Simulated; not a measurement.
Timings for C2H4NaSn: MP2 and CCSD(T)

C2H4NaSn has 8 atoms, and is taken here as neutral and with spin multiplicity 2. A run at the CCSD(T)/def2-SVP level (89 basis functions) finished in 51 s, on 2 threads of an Arm Neoverse V1.

Neighbour distances include: Na–Sn 3.01 Å, Sn–C 2.12 Å, Na–C 2.56 Å, C–C 1.51 Å. Single points, computed with an electronic-structure code. Settings: unrestricted; core potential. Hardware for each run: 2 threads of an Arm Neoverse V1.

Method   Basis                       Energy (hartree)  Correlation energy (hartree)  Wall time  Notes
MP2      def2-TZVPP (200 functions)  −454.06051        −0.79862                      49 s       7 frozen orbitals
CCSD(T)  def2-SVP (89 functions)     −453.53751        −0.42654                      51 s       7 frozen orbitals

No ratio is drawn from the two times, since the runs differ in settings. ⟨S²⟩ of the unrestricted determinant reaches 1.45, against 0.75 for a pure spin state. The T1 diagnostic reaches 0.046, so coupled cluster is less dependable here than usual.

The CCSD(T)/def2-SVP run was launched with:
    dft run input.yaml --threads 2 --pin off --max-ram 4350MiB --events-out events.jsonl --progress --plain --runs-dir runs

Each time is the wall time of a single run on a shared host, where other jobs can slow it. The program was a development build of December 2026, and later builds may differ in speed. Unless noted, its times include a search for a lower state from other starts. Results belong to these settings; their convergence is not shown here.
